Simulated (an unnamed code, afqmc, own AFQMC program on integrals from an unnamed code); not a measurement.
How long does AFQMC/CISD take for YNH4O2?

YNH4O2 has 8 atoms, and is taken here as neutral and with spin multiplicity 3, which need not be its ground state. A run at the AFQMC/CISD/def2-TZVP level (157 basis functions) needed 7.7 min in afqmc, on one NVIDIA H100 GPU and 2 threads of an AMD EPYC 7R13 (Zen 3), building on an earlier run.

Neighbour distances: Y–O 2.03 Å, Y–N 2.15 Å, O–H 0.96 Å, N–H 1.02 Å. The geometry need not be a minimum. Single points, computed with the unnamed code. Settings: unrestricted; core potential.

Method   Basis                       Energy (hartree)  Correlation energy (hartree)  Hardware                                           Notes
PBE      def2-TZVP (157 functions)   −245.83118        –                             1 thread, AMD EPYC 7R13 (Zen 3)
r²SCAN   def2-TZVP (157 functions)   −245.96226        –                             1 thread, AMD EPYC 7R13 (Zen 3)
B3LYP    def2-TZVP (157 functions)   −246.06550        –                             1 thread, AMD EPYC 7R13 (Zen 3)
PBE0     def2-TZVP (157 functions)   −245.80559        –                             1 thread, AMD EPYC 7R13 (Zen 3)
ωB97M-V  def2-TZVP (157 functions)   −245.89057        –                             1 thread, AMD EPYC 7R13 (Zen 3)
B2PLYP   def2-TZVP (157 functions)   −245.75933        –                             1 thread, AMD EPYC 7R13 (Zen 3)                    7 frozen orbitals
CCSD(T)  def2-TZVPP (205 functions)  −245.32788        −0.78510                      1 × NVIDIA H100 + 1 thread, AMD EPYC 7R13 (Zen 3)  7 frozen orbitals
CCSD(T)  def2-QZVPP (372 functions)  −245.39542        −0.83932                      1 × NVIDIA H100 + 1 thread, AMD EPYC 7R13 (Zen 3)  7 frozen orbitals

No ratio to PBE/def2-TZVP is drawn for the higher levels, because of different hardware or settings or searches for a lower state.

The geometry is the same as above. Single point, run with afqmc (an in-house AFQMC program). Settings: def2-TZVP (157 functions); unrestricted; 24 correlated electrons; integrals made beforehand. AFQMC/CISD (phaseless, with the CISD trial state; statistical error 0.82 millihartree; time includes a release of the constraint) took 7.7 min on one NVIDIA H100 GPU and 2 threads of an AMD EPYC 7R13 (Zen 3). Result: energy −245.30581 hartree.

The AFQMC/CISD/def2-TZVP run was launched with:
    afqmc ham --method phaseless --trial cisd --walkers 300 --populations 10 --least-time 60 --time-step 0.005 --steps-per-block 50 --equilibration-blocks 40 --max-blocks 4000 --target-error 0.0003 --factor-cut 1e-05 --start spin_pure --seed 3348 --release-times 0.24,0.48,0.8,1.2 --release-step 0.04 --release-every 5 --taylor-order 6

Times are wall-clock times, each measured once on a host shared with other jobs, which makes it rough. Other jobs may have used the GPU too. The unnamed code was a development build of December 2026. The results hold for the settings shown, and need not be converged.
